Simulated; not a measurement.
# The cost of calculations on ZnGa32As32

The system is a supercell of composition ZnGa32As32 with a charge of +2 per cell. A run at the HSE06 level (65 atoms, 1×1×1 shifted k mesh) needed 62 s, on one NVIDIA GB300 GPU and 8 threads of an Arm Neoverse V2. Every run below took under five minutes.

Cell: 65 atoms, edges of 11.320 Å, angles of 90°, 22.32 Å³ per atom. Single point with forces, populations and analysis of states, run with an electronic-structure code. Settings: plane waves to 420 eV with PAW; a 1×1×1 shifted k mesh; no spin polarisation; symmetry off. HSE06 took 62 s on one NVIDIA GB300 GPU and 8 threads of an Arm Neoverse V2. Result: largest force 0.067 eV/Å.

At one k point in this cell, the results of HSE06 may be off.

Starting cell: 65 atoms, edges of 11.320 Å, angles of 90°, 22.32 Å³ per atom. Its atoms' positions may differ from those above. Relaxation of the atoms, run with an electronic-structure code. Further output: populations. Settings: plane waves to 420 eV with PAW; a 1×1×1 shifted k mesh; no spin polarisation; symmetry off. PBEsol took 11 s on one NVIDIA H100 GPU and 4 threads of an AMD EPYC 7R13 (Zen 3). Result: gap 0.91 eV.

The HSE06 run was launched with `dft run in.yaml --threads 8 --pin off --max-ram 118750MiB --runs-dir r --events-out ev --progress --plain --backend cuda --devices 0,`.

Each time is the wall time of a single run on a host shared with other jobs, which makes it rough. Other jobs may have used the GPU too. The times of the program are those of a development build of December 2026. Gaps lie between the cell's highest filled and lowest empty level on the k mesh. The results hold for the settings shown, and need not be converged.
